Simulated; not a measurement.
# How long does CCSD(T) take for CH9BSiSn?

CH9BSiSn has 13 atoms, and is taken here as neutral and with spin multiplicity 1. A run at the CCSD(T)/def2-TZVPP level (280 basis functions) finished in 2.4 min, on 4 threads of an Intel Xeon Platinum 8488C (Sapphire Rapids).

Neighbour distances include: Sn–C 2.22 Å, B–Sn 2.72 Å, B–Si 2.02 Å, B–C 1.51 Å. Single points, computed with an electronic-structure code. Settings: core potential. Hardware for each run: 4 threads of an Intel Xeon Platinum 8488C (Sapphire Rapids).

| Method | Basis | Energy (hartree) | Correlation energy (hartree) | HOMO–LUMO gap (eV) | Dipole (D) | Wall time | Notes |
| --- | --- | --- | --- | --- | --- | --- | --- |
| PBE-D4 | def2-TZVPP (280 functions) | −571.88278 | – | 4.33 | 2.10 | 2.5 s | also forces |
| r²SCAN-D4 | def2-TZVPP (280 functions) | −572.15431 | – | 4.85 | 2.05 | 3.5 s | also forces |
| PBE0-D4 | def2-TZVPP (280 functions) | −571.94425 | – | 6.43 | – | 2.9 s |  |
| ωB97M-V | def2-TZVPP (280 functions) | −572.01440 | – | 10.47 | 2.03 | 10 s | also forces |
| ωB97X-V | def2-TZVPP (280 functions) | −572.06783 | – | 10.89 | – | 6.5 s |  |
| B2PLYP | def2-TZVPP (280 functions) | −571.73770 | – | – | – | 5.5 s | 11 frozen orbitals |
| MP2 | def2-QZVPP (536 functions) | −571.06551 | −0.99107 | – | – | 23 s | 11 frozen orbitals |
| CCSD(T) | def2-TZVPP (280 functions) | −570.89467 | −0.83416 | – | – | 2.4 min | 11 frozen orbitals |

At the same numerical settings on the same kind of machine, r²SCAN-D4/def2-TZVPP took about 1.4 times as long as PBE-D4/def2-TZVPP, and ωB97M-V/def2-TZVPP about 4.1 times. No ratio to PBE-D4/def2-TZVPP is drawn for the other higher levels, since the runs differ in settings.

The CCSD(T)/def2-TZVPP run was launched with `dft run in.yaml --threads 4 --pin off --events-out ev --progress --plain --max-ram 10444MiB`.

Each time is the wall time of a single run on a shared host, where other jobs can slow it. The times of the program are those of a development build of December 2026. Unless noted, its times include a search for a lower state from other starts. Results belong to these settings; their convergence is not shown here.
